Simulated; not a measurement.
# Si2NH4O at 4 levels of theory: results, times and hardware

Si2NH4O (SMILES N[Si]O[SiH2]) has 8 atoms, and is taken here as neutral and with spin multiplicity 2. A run at the CCSD(T)/def2-SVP level (84 basis functions) finished in 8.7 s, on 2 threads of an Arm Neoverse V1. Every run below took under ten seconds.

Neighbour distances: Si–O 1.68 to 1.69 Å, Si–N 1.74 Å, Si–H 1.51 Å, N–H 1.02 to 1.03 Å. Single points, run with an electronic-structure code. Settings: unrestricted. Each one ran with 2 threads of an Arm Neoverse V1.

| Method | Basis | Energy (hartree) | Correlation energy (hartree) | Dipole (D) | Wall time | Notes |
| --- | --- | --- | --- | --- | --- | --- |
| PBE0 | def2-TZVPD (199 functions) | −711.08795 | – | 1.92 | 9.6 s | also forces |
| MP2 | def2-TZVPP (202 functions) | −710.29061 | −0.65148 | – | 7.2 s | 12 frozen orbitals |
| CCSD(T) | def2-SVP (84 functions) | −709.83179 | −0.57007 | – | 8.7 s | 12 frozen orbitals |

No ratio to PBE0/def2-TZVPD is drawn for MP2/def2-TZVPP or CCSD(T)/def2-SVP, since the runs differ in settings.

Another geometry was used too. Neighbour distances: Si–O 1.61 to 1.64 Å, Si–N 1.71 Å, Si–H 1.46 Å, N–H 1.01 Å. Single point, run with an electronic-structure code. Settings: def2-SVP (84 functions); unrestricted; no search from other starts. r²SCAN-D4 took 2.5 s on 2 threads of an Arm Neoverse V1. Result: energy −710.98328 hartree.

The CCSD(T)/def2-SVP run was launched with `dft run input.yaml --threads 2 --pin off --max-ram 4350MiB --events-out events.jsonl --progress --plain --runs-dir runs`.

Times are wall-clock times, each measured once on a host shared with other jobs, which makes it rough. The program was a development build of December 2026, and later builds may differ in speed. Unless noted, its times include a search for a lower state from other starts. The results hold for the settings shown, and need not be converged.
